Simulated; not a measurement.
The cost of calculations on GeAsH5

GeAsH5 has 7 atoms, and is taken here with a charge of +1 and with spin multiplicity 2. A run at the CCSDT(Q)/cc-pVDZ level (79 basis functions) took 13 s, on one NVIDIA H100 GPU and 2 threads of an AMD EPYC 7R13 (Zen 3).

Neighbour distances: Ge–As 2.41 Å, As–H 1.67 to 1.68 Å, Ge–H 1.53 to 1.54 Å. Single points, run with an electronic-structure code. Settings: cc-pVDZ (79 functions); unrestricted.

Method    Energy (hartree)  Correlation energy (hartree)  Wall time  Hardware                                            Notes
PBE       −4314.74817       –                             5.5 s      1 thread, AMD EPYC 7R13 (Zen 3)
revPBE    −4315.07665       –                             5.5 s      1 thread, AMD EPYC 7R13 (Zen 3)
r²SCAN    −4315.38444       –                             17 s       1 thread, AMD EPYC 7R13 (Zen 3)
HF        −4312.02629       –                             4.7 s      1 thread, AMD EPYC 7R13 (Zen 3)
B3LYP     −4315.49858       –                             6.5 s      1 thread, AMD EPYC 7R13 (Zen 3)
PBE0      −4314.87064       –                             6.0 s      1 thread, AMD EPYC 7R13 (Zen 3)
ωB97M-V   −4315.14192       –                             20 s       1 thread, AMD EPYC 7R13 (Zen 3)
B2PLYP    −4314.55343       –                             7.5 s      1 thread, AMD EPYC 7R13 (Zen 3)                     28 frozen orbitals
RPA@PBE   −4312.39859       −0.41845                      9.5 s      1 thread, AMD EPYC 7R13 (Zen 3)                     28 frozen orbitals
CCSD(T)   −4312.27894       −0.25264                      18 s       1 thread, AMD EPYC 7R13 (Zen 3)                     28 frozen orbitals
CCSDT(Q)  −4312.28086       −0.25456                      13 s       1 × NVIDIA H100 + 2 threads, AMD EPYC 7R13 (Zen 3)  28 frozen orbitals

No ratio to PBE is drawn for the higher levels, because of different hardware or searches for a lower state. ⟨S²⟩ of the unrestricted determinant reaches 0.91, against 0.75 for a pure spin state. CCSDT(Q) lies 1.92 millihartree below CCSD(T). A busy host probably lengthened the run of CCSDT(Q).

The CCSDT(Q) run was launched with:
    dft run in.yaml --threads 2 --pin off --events-out ev --progress --plain --max-ram 24576MiB --backend cuda --devices 0, --max-vram 18GiB

Each time is the wall time of a single run on a host shared with other jobs, which makes it rough. Other jobs may have used the GPU too. The times of the program are those of a development build of December 2026. Unless noted, its times include a search for a lower state from other starts. Results belong to these settings; their convergence is not shown here.
